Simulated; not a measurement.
# C2H5BSi: results and run times by method

C2H5BSi (SMILES C#[Si]BC) has 9 atoms, and is taken here as neutral and with spin multiplicity 1. A run at the CCSD(T)/def2-TZVPP level (205 basis functions) finished in 1.8 min, on 2 threads of an Arm Neoverse N1. Every run below took under five minutes.

Neighbour distances include: Si–C 1.62 Å, B–Si 1.98 Å, B–C 1.55 Å, C–H 1.08 to 1.10 Å. Single points, run with an electronic-structure code. Settings: def2-TZVPP (205 functions). Each run used 2 threads of an Arm Neoverse N1.

| Method | Energy (hartree) | Correlation energy (hartree) | HOMO–LUMO gap (eV) | Wall time | Notes |
| --- | --- | --- | --- | --- | --- |
| PBE-D4 | −393.16867 | – | – | 3.6 s |  |
| r²SCAN-D4 | −393.36731 | – | – | 8.5 s |  |
| B3LYP-D4 | −393.50098 | – | – | 4.4 s |  |
| PBE0-D4 | −393.20174 | – | 3.71 | 4.8 s |  |
| ωB97M-V | −393.37456 | – | – | 17 s |  |
| CCSD(T) | −392.77021 | −0.62940 | – | 1.8 min | 8 frozen orbitals |

With matching settings and hardware, r²SCAN-D4 took about 2.4 times as long as PBE-D4, ωB97M-V about 4.8 times and CCSD(T) about 30 times.

The CCSD(T) run was launched with `dft run in.yaml --threads 2 --pin off --events-out ev --progress --plain --max-ram 4352MiB`.

Each time is the wall time of a single run on a host shared with other jobs, which makes it rough. The program was a development build of December 2026, and later builds may differ in speed. Unless noted, its times include a search for a lower state from other starts. Results belong to these settings; their convergence is not shown here.
